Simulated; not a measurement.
# Timings for Cs3K2: PBE and r²SCAN

The system is a crystal of composition Cs3K2. A run at the r²SCAN level (5 atoms, 6×6×6 k mesh) took 54 s, on 1 thread of an Intel Xeon 6975P-C (Granite Rapids).

Cell: 5 atoms, space group R-3m, edges of 9.613 Å, angles of 50.4°, 97.14 Å³ per atom. Single points with forces and stress, computed with an electronic-structure code. Settings: a 6×6×6 k mesh; no spin polarisation. Each one ran with 1 thread of an Intel Xeon 6975P-C (Granite Rapids).
- PBE (plane waves to 420 eV with PAW; also bands on a path, DOS, Bader charges, populations and fields on a grid): 2.3 min; no gap, pressure 0.0 GPa, largest force 0.007 eV/Å
- r²SCAN (plane waves to 500 eV with PAW): 54 s; no gap, pressure 0.1 GPa, largest force 0.018 eV/Å

No cost ratio is given, since the runs differ in settings.

The r²SCAN run was launched with `dft run input.yaml --threads 1 --pin off --max-ram 2560MiB --backend cpu --events-out ev --progress --plain --runs-dir out`.

Each time is the wall time of a single run on a host shared with other jobs, which makes it rough. The times of the program are those of a development build of December 2026. Results belong to these settings; their convergence is not shown here.
